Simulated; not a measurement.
# Timings for WSi17N24: PBEsol and HSE06

The system is a supercell of composition WSi17N24 with a charge of +1 per cell. A run at the HSE06 level (42 atoms, 1×1×1 shifted k mesh) finished in 83 s, on 7 threads of an Arm Neoverse V2.

Cell: 42 atoms, edges of 7.625, 7.625 and 8.731 Å, angles of 90°, 90° and 120°, 10.47 Å³ per atom. Single point with forces, populations and analysis of states, run with an electronic-structure code. Settings: plane waves to 420 eV with PAW; a 1×1×1 shifted k mesh; spin-polarised; symmetry off. HSE06 took 83 s on 7 threads of an Arm Neoverse V2. Result: gap 2.18 eV, largest force 0.224 eV/Å, net moment 1.00 μB.

Starting cell: 42 atoms, edges of 7.625, 7.625 and 8.731 Å, angles of 90°, 90° and 120°, 10.47 Å³ per atom. Its atoms' positions may differ from those above. Relaxation of the atoms, computed with an electronic-structure code. Further output: populations. Settings: plane waves to 420 eV with PAW; a 1×1×1 shifted k mesh; spin-polarised; symmetry off. PBEsol took 26 s on 7 threads of an Arm Neoverse V2. Result: gap 0.71 eV, net moment 1.00 μB.

The HSE06 run was launched with `dft run in.yaml --threads 7 --pin off --max-ram 13300MiB --runs-dir r --events-out ev --progress --plain`.

Each time is the wall time of a single run on a host shared with other jobs, which makes it rough. The times of the program are those of a development build of December 2026. With spin, its times can include a search for a lower state. Gaps lie between the cell's highest filled and lowest empty level on the k mesh. The 1×1×1 mesh is coarse, and a denser one would cost more. The results hold for the settings shown, and need not be converged.
